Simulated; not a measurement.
Timings for C2H4NS: PBE, CCSD(T) and more

C2H4NS (SMILES CN[C+]=S) has 8 atoms, and is taken here with a charge of +1 and with spin multiplicity 1. A run at the CCSD(T)/def2-TZVPP level (191 basis functions) needed 84 s, on 2 threads of an Arm Neoverse N1.

Neighbour distances: C–S 1.51 Å, C–N 1.26 to 1.48 Å, N–H 1.02 Å, C–H 1.09 Å. Single points, run with an electronic-structure code. Settings: def2-TZVPP (191 functions). Each run used 2 threads of an Arm Neoverse N1.

Method     Energy (hartree)  Correlation energy (hartree)  HOMO–LUMO gap (eV)  Wall time  Notes
PBE-D4     −530.99786        –                             –                   3.2 s
r²SCAN-D4  −531.22382        –                             –                   7.0 s
B3LYP-D4   −531.35548        –                             –                   4.5 s
PBE0-D4    −531.03148        –                             5.48                4.2 s
ωB97M-V    −531.24773        –                             –                   14 s
CCSD(T)    −530.57548        −0.74864                      –                   84 s       8 frozen orbitals

With matching settings and hardware, r²SCAN-D4 took about 2.2 times as long as PBE-D4, ωB97M-V about 4.4 times and CCSD(T) about 26 times.

The CCSD(T) run was launched with:
    dft run in.yaml --threads 2 --pin off --events-out ev --progress --plain --max-ram 4352MiB

Times are wall-clock times, each measured once on a shared host, where other jobs can slow it. The program was a development build of December 2026, and later builds may differ in speed. Unless noted, its times include a search for a lower state from other starts. Results belong to these settings; their convergence is not shown here.
